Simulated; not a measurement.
# Ga48N48: results and run times by method

The system is a supercell of composition Ga48N48. A run at the HSE06 level (96 atoms, 1×1×1 shifted k mesh) needed 66 s, on one NVIDIA H100 GPU and 4 threads of an AMD EPYC 7R13 (Zen 3).

Cell: 96 atoms, edges of 9.548, 11.025 and 10.371 Å, angles of 90°, 11.37 Å³ per atom. Single point with forces, populations and analysis of states, run with an electronic-structure code. Settings: plane waves to 420 eV with PAW; a 1×1×1 shifted k mesh; no spin polarisation; symmetry off. HSE06 took 66 s on one NVIDIA H100 GPU and 4 threads of an AMD EPYC 7R13 (Zen 3). Result: gap 2.97 eV, largest force 0.340 eV/Å.

Starting cell: 96 atoms, edges of 9.548, 11.025 and 10.371 Å, angles of 90°, 11.37 Å³ per atom. Its atoms' positions may differ from those above. Relaxation of the atoms, run with an electronic-structure code. Further output: populations. Settings: plane waves to 420 eV with PAW; a 1×1×1 shifted k mesh; no spin polarisation; symmetry off. PBEsol took 78 s on one NVIDIA H100 GPU and 4 threads of an AMD EPYC 7R13 (Zen 3). Result: gap 1.81 eV.

The HSE06 run was launched with `dft run in.yaml --threads 4 --pin off --max-ram 42750MiB --runs-dir r --events-out ev --progress --plain --backend cuda --devices 0, --max-vram 37GiB`.

Times are wall-clock times, each measured once on a host shared with other jobs, which makes it rough. Other jobs may have used the GPU too. The times of the program are those of a development build of December 2026. Gaps lie between the cell's highest filled and lowest empty level on the k mesh. Results belong to these settings; their convergence is not shown here.
